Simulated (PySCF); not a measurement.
# C5H9OP at 2 levels of theory: results, times and hardware

C5H9OP (SMILES C=CC1CC[PH]1=O) has 16 atoms, and is taken here as neutral and with spin multiplicity 1. An NMR calculation at the PBE0/pcSseg-1 level (171 basis functions) took 20 s in PySCF, on 1 thread of an Arm Neoverse V1. Every run below took under a minute.

Neighbour distances include: P–O 1.49 Å, C–P 1.84 to 1.85 Å, C–C 1.33 to 1.55 Å, P–H 1.43 Å. NMR calculations, computed with PySCF 2.14.0 (with in-house routines). Settings: pcSseg-1 (171 functions); density fitting. Each run used 1 thread of an Arm Neoverse V1.

| Method | Mean C shielding (ppm) | Mean H shielding (ppm) | HOMO–LUMO gap (eV) | Wall time | Notes |
| --- | --- | --- | --- | --- | --- |
| PBE0 | 109.1 | 27.33 | 7.61 | 20 s | continuum solvent, tetrahydrofuran |
| WP04 | 96.5 | 27.94 | 6.49 | 19 s |  |

No cost ratio is given, since the runs differ in settings.

Each time is the wall time of a single run on a shared host, where other jobs can slow it. Results belong to these settings; their convergence is not shown here.
